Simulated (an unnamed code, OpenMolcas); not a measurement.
What PBE and CCSD(T) cost for CH5GaO

CH5GaO has 8 atoms, and is taken here with a charge of +1 and with spin multiplicity 2. A run at the CCSD(T)/cc-pVDZ level (80 basis functions) took 99 s in the unnamed code, on 1 thread of an Arm Neoverse V1.

Neighbour distances: Ga–O 1.78 Å, C–O 1.40 Å, Ga–H 1.55 to 1.56 Å, C–H 1.10 Å. Single points, computed with the unnamed code. Settings: cc-pVDZ (80 functions); unrestricted. Hardware for each run: 1 thread of an Arm Neoverse V1.

Method   Energy (hartree)  Correlation energy (hartree)  Wall time  Notes
PBE      −2040.35600       –                             23 s
revPBE   −2040.61532       –                             24 s
r²SCAN   −2040.71159       –                             59 s
HF       −2038.53389       –                             11 s
HSE06    −2040.39311       –                             45 s
PBE0     −2040.39953       –                             47 s
ωB97M-V  −2040.62082       –                             2.9 min
B2PLYP   −2040.25654       –                             34 s       11 frozen orbitals
MP2      −2038.89906       −0.36517                      35 s       11 frozen orbitals
RPA@PBE  −2039.16533       −0.72286                      33 s       11 frozen orbitals
CCSD(T)  −2038.95876       −0.42486                      99 s       11 frozen orbitals

No ratio to PBE is drawn for the higher levels, because of different settings or searches for a lower state. MP2 gives 86 % of the correlation energy of CCSD(T).

The geometry is the same as above. Single points, run with OpenMolcas 26.06. Settings: cc-pVDZ (80 functions). Each run used 1 thread of an AMD EPYC 7R43 (Zen 3).

Method   Energy (hartree)  Notes
PBE      −2040.34960       unrestricted
r²SCAN   −2040.71152       unrestricted
HF       −2038.53389       unrestricted
B3LYP    −2040.83812       unrestricted
CCSD(T)  −2038.95877       11 frozen orbitals; restricted open-shell

The CCSD(T) (unnamed code) run was launched with:
    dft run input.yaml --threads 1 --pin off --max-ram 3480MiB --events-out events.jsonl --progress --plain --runs-dir runs

Each time is the wall time of a single run on a host shared with other jobs, which makes it rough. The unnamed code was a development build of December 2026, and later builds may differ in speed. Unless noted, its times include a search for a lower state from other starts. The results hold for the settings shown, and need not be converged.
